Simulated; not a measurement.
# Timings for Na3PS4: PBEsol and r²SCAN

The system is a crystal of composition Na3PS4. A relaxation of cell and atoms at the r²SCAN+rVV10 level (8 atoms, 6×6×2 k mesh) took 17 s, on 4 threads of an Intel Xeon 6975P-C (Granite Rapids). Every run below took under a minute.

Starting cell: 8 atoms, space group P4/mmm, edges of 3.806, 3.806 and 11.003 Å, angles of 90°, 19.92 Å³ per atom. Relaxation of cell and atoms, run with an electronic-structure code. Settings: plane waves to 500 eV with PAW; a 6×6×2 k mesh; no spin polarisation. r²SCAN+rVV10 took 17 s on 4 threads of an Intel Xeon 6975P-C (Granite Rapids). Result: relaxed volume 20.01 Å³/atom, no gap.

Starting cell: 8 atoms, space group P1, edges of 3.861, 3.829 and 10.871 Å, angles of 90.3°, 89.3° and 88.9°, 20.08 Å³ per atom. Relaxation of cell and atoms, run with an electronic-structure code. Further output: fields on a grid. Settings: plane waves to 420 eV with PAW; a 4×4×2 k mesh; no spin polarisation. PBEsol took 21 s on 4 threads of an Intel Xeon 6975P-C (Granite Rapids). Result: relaxed volume 21.67 Å³/atom, gap 0.22 eV.

The r²SCAN+rVV10 run was launched with `dft run input.yaml --threads 4 --pin off --max-ram 4608MiB --backend cpu --events-out ev --progress --plain --runs-dir out`.

Each time is the wall time of a single run on a host shared with other jobs, which makes it rough. The times of the program are those of a development build of December 2026. Gaps are read on the k mesh, which can miss the band edges. The results hold for the settings shown, and need not be converged.
